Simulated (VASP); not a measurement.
How long does r²SCAN take for Ta3Br?

The system is a crystal of composition Ta3Br. A relaxation of cell and atoms at the r²SCAN level (4 atoms, 4×4×4 k mesh) finished in 2.5 min in VASP, with 1 MPI rank on an Intel Xeon 6975P-C (Granite Rapids). Every run below took under five minutes.

Starting cell: 4 atoms, space group Pm-3m, edges of 4.270 Å, angles of 90°, 19.47 Å³ per atom. Relaxations of cell and atoms, computed with VASP 6.6.1. Settings: a 4×4×4 k mesh; no spin polarisation. Each one ran with 1 MPI rank on an Intel Xeon 6975P-C (Granite Rapids).

Method  Basis                    Relaxed volume (Å³/atom)  Gap (eV)  Wall time
PBE     PAW (Br, Ta_pv), 500 eV  18.88                     none      26 s
r²SCAN  PAW (Br, Ta_pv), 600 eV  18.58                     none      2.5 min

No cost ratio is given, since the runs differ in settings. The time of r²SCAN includes a first step with PBE, which took 10 s.

Each step of the r²SCAN run was launched with:
    mpirun -np 1 vasp_std > vasp.out

Times are wall-clock times, each measured once on a host shared with other jobs, which makes it rough. Results belong to these settings; their convergence is not shown here.
